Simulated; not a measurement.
# Timings for CH6AlLiOSi: HF and r²SCAN

CH6AlLiOSi has 11 atoms, and is taken here as neutral and with spin multiplicity 1. A run at the r²SCAN-D4/def2-SVP level (103 basis functions) finished in 1.5 s, on 2 threads of an Intel Xeon Platinum 8375C (Ice Lake). Every run below took under ten seconds.

Neighbour distances include: Si–O 1.63 Å, Al–O 1.69 Å, Al–C 1.93 Å, Li–Al 2.83 Å. Single points, run with an electronic-structure code. Each run used 2 threads of an Intel Xeon Platinum 8375C (Ice Lake).

| Method | Basis | Energy (hartree) | Wall time | Notes |
| --- | --- | --- | --- | --- |
| r²SCAN-D4 | def2-SVP (103 functions) | −656.05673 | 1.5 s | no search from other starts |
| HF | STO-3G (39 functions) | −646.69850 | 0.16 s |  |

No ratio is drawn from the two times, since the runs differ in settings.

The r²SCAN-D4/def2-SVP run was launched with `dft run input.yaml --threads 2 --pin off --max-ram 4350MiB --events-out events.jsonl --progress --plain --runs-dir runs`.

Each time is the wall time of a single run on a host shared with other jobs, which makes it rough. The program was a development build of December 2026, and later builds may differ in speed. Unless noted, its times include a search for a lower state from other starts. The results hold for the settings shown, and need not be converged.
